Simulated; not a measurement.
# CH3BrSSi at 11 levels of theory: results, times and hardware

CH3BrSSi (SMILES S=C[SiH2]Br) has 7 atoms, and is taken here as neutral and with spin multiplicity 1. A run at the CCSD(T)/def2-TZVPP level (205 basis functions) took 2.4 min, on 2 threads of an Arm Neoverse V1. Every run below took under five minutes.

Neighbour distances include: Si–Br 2.22 Å, C–S 1.61 Å, Si–C 1.88 Å, Si–H 1.48 Å. Single points, run with an electronic-structure code. Each one ran with 2 threads of an Arm Neoverse V1.

| Method | Basis | Energy (hartree) | Correlation energy (hartree) | HOMO–LUMO gap (eV) | Dipole (D) | Wall time | Notes |
| --- | --- | --- | --- | --- | --- | --- | --- |
| LDA | def2-TZVPP (205 functions) | −3295.33881 | – | 1.51 | – | 1.9 s |  |
| BLYP-D4 | def2-TZVPP (205 functions) | −3301.82130 | – | 1.61 | – | 3.3 s |  |
| B97M-V | def2-TZVPP (205 functions) | −3301.16363 | – | 2.00 | – | 16 s |  |
| r²SCAN-D4 | def2-TZVPP (205 functions) | −3301.71055 | – | 1.86 | 0.18 | 8.0 s | also forces |
| BHLYP-D4 | def2-TZVPP (205 functions) | −3301.77614 | – | 5.86 | – | 5.5 s |  |
| HSE06-D4 | def2-TZVPP (205 functions) | −3301.18736 | – | 2.92 | – | 6.0 s |  |
| PBE0-D4 | def2-TZVPP (205 functions) | −3301.19931 | – | 3.70 | – | 5.5 s |  |
| B2PLYP | def2-TZVPP (205 functions) | −3301.13747 | – | – | – | 11 s | 20 frozen orbitals |
| MP2 | def2-QZVPP (376 functions) | −3299.69783 | −1.07534 | – | – | 38 s | 20 frozen orbitals |
| RPA@PBE | def2-TZVPP (205 functions) | −3299.67616 | −1.18160 | – | – | 7.0 s | 20 frozen orbitals |
| CCSD(T) | def2-TZVPP (205 functions) | −3299.34720 | −0.79599 | – | – | 2.4 min | 20 frozen orbitals |

With matching settings and hardware, B2PLYP/def2-TZVPP took about 5.7 times as long as LDA/def2-TZVPP, RPA@PBE/def2-TZVPP about 3.8 times and CCSD(T)/def2-TZVPP about 79 times. No ratio to LDA/def2-TZVPP is drawn for r²SCAN-D4/def2-TZVPP or MP2/def2-QZVPP, since the runs differ in settings.

The CCSD(T)/def2-TZVPP run was launched with `dft run in.yaml --threads 2 --pin off --events-out ev --progress --plain --max-ram 4352MiB`.

Each time is the wall time of a single run on a host shared with other jobs, which makes it rough. The times of the program are those of a development build of December 2026. Unless noted, its times include a search for a lower state from other starts. The results hold for the settings shown, and need not be converged.
